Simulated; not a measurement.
# How long does CCSD(T) take for CH4NS?

CH4NS has 7 atoms, and is taken here as neutral and with spin multiplicity 2. A run at the CCSD(T)/def2-TZVPP level (160 basis functions) took 67 s, on 2 threads of an Arm Neoverse V2. Every run below took under five minutes.

Neighbour distances: C–N 1.26 Å, S–H 1.34 Å, N–H 1.02 Å, C–H 1.09 Å. No bond of normal length joins CH3N and HS, which come within 2.60 Å. The geometry need not be a minimum. Single points, run with an electronic-structure code. Settings: unrestricted. Each run used 2 threads of an Arm Neoverse V2.

| Method | Basis | Energy (hartree) | Correlation energy (hartree) | Wall time | Notes |
| --- | --- | --- | --- | --- | --- |
| LDA | def2-TZVPP (160 functions) | −491.21306 | – | 1.4 s |  |
| PBE-D4 | def2-TZVPP (160 functions) | −493.13953 | – | 2.8 s |  |
| B97M-V | def2-TZVPP (160 functions) | −493.31372 | – | 11 s |  |
| r²SCAN-D4 | def2-TZVPP (160 functions) | −493.34330 | – | 6.0 s |  |
| HF | STO-3G (23 functions) | −486.53115 | – | 0.25 s |  |
| B3LYP-D4 | def2-TZVPP (160 functions) | −493.45982 | – | 3.5 s |  |
| PBE0-D4 | def2-TZVPP (160 functions) | −493.17454 | – | 3.9 s |  |
| ωB97M-V | def2-TZVPP (160 functions) | −493.35740 | – | 19 s |  |
| PBE-QIDH | def2-TZVPP (160 functions) | −493.06754 | – | 5.5 s | 7 frozen orbitals |
| MP2 | def2-QZVPP (304 functions) | −492.75041 | −0.56929 | 34 s | 7 frozen orbitals |
| RPA@PBE | def2-TZVPP (160 functions) | −493.03423 | −0.91155 | 4.6 s | 7 frozen orbitals |
| CCSD(T) | def2-TZVPP (160 functions) | −492.76026 | −0.59504 | 67 s | 7 frozen orbitals |

No ratio to PBE-D4/def2-TZVPP is drawn for the higher levels, because of different settings or searches for a lower state. ⟨S²⟩ of the unrestricted determinant reaches 0.98, against 0.75 for a pure spin state.

The CCSD(T)/def2-TZVPP run was launched with `dft run in.yaml --threads 2 --pin off --events-out ev --progress --plain --max-ram 4352MiB`.

Times are wall-clock times, each measured once on a host shared with other jobs, which makes it rough. The times of the program are those of a development build of December 2026. Unless noted, its times include a search for a lower state from other starts. Results belong to these settings; their convergence is not shown here.
